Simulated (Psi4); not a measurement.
# C2H2NO at 8 levels of theory: results, times and hardware

C2H2NO (SMILES N=C[C]=O) has 6 atoms, and is taken here as neutral and with spin multiplicity 2. A run at the MP3/6-311+G** level (100 basis functions) finished in 28 s in Psi4, on 1 thread of an Intel Xeon Platinum 8488C (Sapphire Rapids).

Neighbour distances include: C–O 1.16 Å, C–N 1.31 Å, C–C 1.34 Å, N–H 1.02 Å. Single points, computed with Psi4 1.11. Settings: unrestricted.

| Method | Basis | Energy (hartree) | Correlation energy (hartree) | Dipole (D) | Wall time | Hardware | Notes |
| --- | --- | --- | --- | --- | --- | --- | --- |
| BLYP | STO-3G (22 functions) | −204.46069 | – | 1.94 | 7.8 s | 1 thread, Intel Xeon 6975P-C (Granite Rapids) | also forces |
| M06-L | 6-311+G** (100 functions) | −207.34060 | – | 2.35 | 41 s | 1 thread, Intel Xeon 6975P-C (Granite Rapids) |  |
| HF | aug-cc-pV(T+d)Z (230 functions) | −206.32263 | – | 2.62 | 6.9 s | 1 thread, Intel Xeon 6975P-C (Granite Rapids) | sfX2C; density fitting with def2-universal-jkfit |
| B3LYP | def2-TZVP (136 functions) | −207.39135 | – | 2.31 | 32 s | 1 thread, Intel Xeon 6975P-C (Granite Rapids) |  |
| PBE0 | 6-311+G** (100 functions) | −207.12786 | – | 2.47 | 25 s | 1 thread, Intel Xeon 6975P-C (Granite Rapids) | also forces |
| DSD-PBEP86 | 6-311+G** (100 functions) | −206.96370 | – | – | 38 s | 1 thread, Intel Xeon Platinum 8488C (Sapphire Rapids) | 4 frozen orbitals; density fitting for correlation |
| MP2 | cc-pV(T+d)Z (148 functions) | −206.91522 | −0.70111 | – | 4.8 s | 1 thread, Intel Xeon Platinum 8259CL (Cascade Lake) | 4 frozen orbitals; density fitting; density fitting for correlation |
| MP3 | 6-311+G** (100 functions) | −206.80678 | −0.61210 | – | 28 s | 1 thread, Intel Xeon Platinum 8488C (Sapphire Rapids) | 4 frozen orbitals |

No ratio to BLYP/STO-3G is drawn for the higher levels, since the runs differ in hardware or settings.

The MP3/6-311+G** run was launched with `python job.py`.

Each time is the wall time of a single run on a shared host, where other jobs can slow it. Results belong to these settings; their convergence is not shown here.
